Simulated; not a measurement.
# CH3FOZn: results and run times by method

CH3FOZn has 7 atoms, and is taken here with a charge of +1 and with spin multiplicity 2. A run at the B2PLYP/aug-cc-pVDZ level (155 basis functions) took 6.0 s, on 4 threads of an Intel Xeon Platinum 8581C (Emerald Rapids).

Neighbour distances include: Zn–C 1.99 Å, C–F 1.41 Å, C–O 1.39 Å, Zn–H 1.54 Å. Single point, run with an electronic-structure code. Settings: aug-cc-pVDZ (155 functions); unrestricted. B2PLYP (8 frozen orbitals) took 6.0 s on 4 threads of an Intel Xeon Platinum 8581C (Emerald Rapids). Result: energy −1993.66532 hartree.

Another geometry was used too. Neighbour distances include: Zn–C 2.08 Å, C–F 1.57 Å, C–O 1.29 Å, Zn–H 1.49 Å. The geometry need not be a minimum. Single point with forces, computed with an electronic-structure code. Settings: pcseg-2 (188 functions); restricted open-shell; density fitting. ωB97X took 6.0 s on 4 threads of an Intel Xeon Platinum 8581C (Emerald Rapids). Result: energy −1994.01518 hartree.

The B2PLYP/aug-cc-pVDZ run was launched with `dft run in.yaml --threads 4 --pin off --events-out ev --progress --plain --max-ram 10444MiB`.

Each time is the wall time of a single run on a host shared with other jobs, which makes it rough. The program was a development build of December 2026, and later builds may differ in speed. Unless noted, its times include a search for a lower state from other starts. Results belong to these settings; their convergence is not shown here.
